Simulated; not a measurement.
# Na32Sb2H30: results and run times by method

The system is a supercell of composition Na32Sb2H30. A run at the HSE06 level (64 atoms, 1×1×1 shifted k mesh) needed 18 s, on one NVIDIA GB200 GPU and 8 threads of an Arm Neoverse V2. Every run below took under five minutes.

Cell: 64 atoms, edges of 9.586 Å, angles of 90°, 13.76 Å³ per atom. Single point with forces, populations and analysis of states, computed with an electronic-structure code. Settings: plane waves to 420 eV with PAW; a 1×1×1 shifted k mesh; spin-polarised; symmetry off; total moment held. HSE06 took 18 s on one NVIDIA GB200 GPU and 8 threads of an Arm Neoverse V2. Result: largest force 0.122 eV/Å.

At one k point in this cell, the results of HSE06 may be off.

Starting cell: 64 atoms, edges of 9.586 Å, angles of 90°, 13.76 Å³ per atom. Its atoms' positions may differ from those above. Relaxation of the atoms, run with an electronic-structure code. Further output: populations. Settings: plane waves to 420 eV with PAW; a 1×1×1 shifted k mesh; no spin polarisation; symmetry off. PBEsol took 1.9 min on 8 threads of an Arm Neoverse V2. Result: gap 2.03 eV.

The HSE06 run was launched with `dft run in.yaml --threads 8 --pin off --max-ram 118750MiB --runs-dir r --events-out ev --progress --plain --backend cuda --devices 0, --max-vram 170GiB`.

Times are wall-clock times, each measured once on a shared host, where other jobs can slow it. Other jobs may have used the GPU too. The times of the program are those of a development build of December 2026. With spin, its times can include a search for a lower state. Gaps lie between the cell's highest filled and lowest empty level on the k mesh. The results hold for the settings shown, and need not be converged.
